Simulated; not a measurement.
# How long does CCSD(T) take for C5H3FO2S?

C5H3FO2S (SMILES O=COc1csc(F)c1) has 12 atoms, and is taken here as neutral and with spin multiplicity 1. A run at the CCSD(T)/def2-SVP level (145 basis functions) needed 46 s, on 4 threads of an Arm Neoverse V1.

Neighbour distances include: C–S 1.72 to 1.73 Å, C–F 1.32 Å, C–O 1.19 to 1.37 Å, C–C 1.36 to 1.43 Å. Single points, run with an electronic-structure code. Each run used 4 threads of an Arm Neoverse V1.
- MP2 (def2-TZVPP, 332 functions; 13 frozen orbitals): 12 s; energy −839.58382 hartree, correlation energy −1.65234 hartree
- CCSD(T) (def2-SVP, 145 functions; 13 frozen orbitals): 46 s; energy −838.66499 hartree, correlation energy −1.39783 hartree

No ratio is drawn from the two times, since the runs differ in settings.

Another geometry was used too. Neighbour distances include: C–S 1.72 to 1.73 Å, C–F 1.33 Å, C–O 1.19 to 1.38 Å, C–C 1.35 to 1.42 Å. Single point, computed with an electronic-structure code. Settings: def2-SVP (145 functions); no search from other starts. r²SCAN-D4 took 2.1 s on 4 threads of an Arm Neoverse V1. Result: energy −840.08426 hartree.

The CCSD(T)/def2-SVP run was launched with `dft run input.yaml --threads 4 --pin off --max-ram 7830MiB --events-out events.jsonl --progress --plain --runs-dir runs`.

Times are wall-clock times, each measured once on a shared host, where other jobs can slow it. The times of the program are those of a development build of December 2026. Unless noted, its times include a search for a lower state from other starts. The results hold for the settings shown, and need not be converged.
